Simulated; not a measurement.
# CH6SeSi2 at 2 levels of theory: results, times and hardware

CH6SeSi2 (SMILES C1[SiH2][Se][SiH2]1) has 10 atoms, and is taken here as neutral and with spin multiplicity 1. A geometry optimisation at the PBE0-D4/def2-TZVP level (189 basis functions) took 18 s, on 4 threads of an AMD EPYC 7B13 (Zen 3).

Neighbour distances at the start: Si–Se 2.32 Å, Si–C 1.90 Å, Si–H 1.51 Å, C–H 1.11 Å. Geometry optimisations, computed with an electronic-structure code.

| Method | Basis | Energy (hartree) | Dipole (D) | Wall time | Hardware |
| --- | --- | --- | --- | --- | --- |
| HF | def2-SVP (112 functions) | −3018.61826 | 2.44 | 15 s | 1 thread, Intel Xeon 6975P-C (Granite Rapids) |
| PBE0-D4 | def2-TZVP (189 functions) | −3021.77825 | 2.00 | 18 s | 4 threads, AMD EPYC 7B13 (Zen 3) |

No ratio is drawn from the two times, since the runs differ in hardware and settings.

The PBE0-D4/def2-TZVP run was launched with `dft run in.yaml --threads 4 --pin off --events-out ev --progress --plain --max-ram 10444MiB`.

Each time is the wall time of a single run on a shared host, where other jobs can slow it. The program was a development build of December 2026, and later builds may differ in speed. Unless noted, its times include a search for a lower state from other starts. Results belong to these settings; their convergence is not shown here.
